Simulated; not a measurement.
# How long does r²SCAN take for VSnTe3?

The system is a crystal of composition VSnTe3. A run at the r²SCAN level (5 atoms, 12×12×4 k mesh) needed 5.9 min, on 1 thread of an Intel Xeon 6975P-C (Granite Rapids). Every run below took under ten minutes.

Cell: 5 atoms, space group P3m1, edges of 4.012, 4.012 and 10.903 Å, angles of 90°, 90° and 120°, 30.39 Å³ per atom. Single points with forces, stress and populations, run with an electronic-structure code. Settings: a 12×12×4 k mesh; spin-polarised. Hardware for each run: 1 thread of an Intel Xeon 6975P-C (Granite Rapids).
- PBE (plane waves to 420 eV with PAW; started from an earlier run; also bands on a path, DOS, Bader charges and fields on a grid): 3.0 min; no gap, pressure 0.0 GPa, largest force 0.005 eV/Å, net moment 1.53 μB
- r²SCAN (plane waves to 500 eV with PAW): 5.9 min; no gap, pressure −0.4 GPa, largest force 0.261 eV/Å, net moment 1.62 μB

No ratio is drawn from the two times, since the runs differ in settings.

The r²SCAN run was launched with `dft run input.yaml --threads 1 --pin off --max-ram 2560MiB --backend cpu --events-out ev --progress --plain --runs-dir out`.

Times are wall-clock times, each measured once on a shared host, where other jobs can slow it. The program was a development build of December 2026, and later builds may differ in speed. With spin, its times can include a search for a lower state. Some runs may not have reached the lowest state. The results hold for the settings shown, and need not be converged.
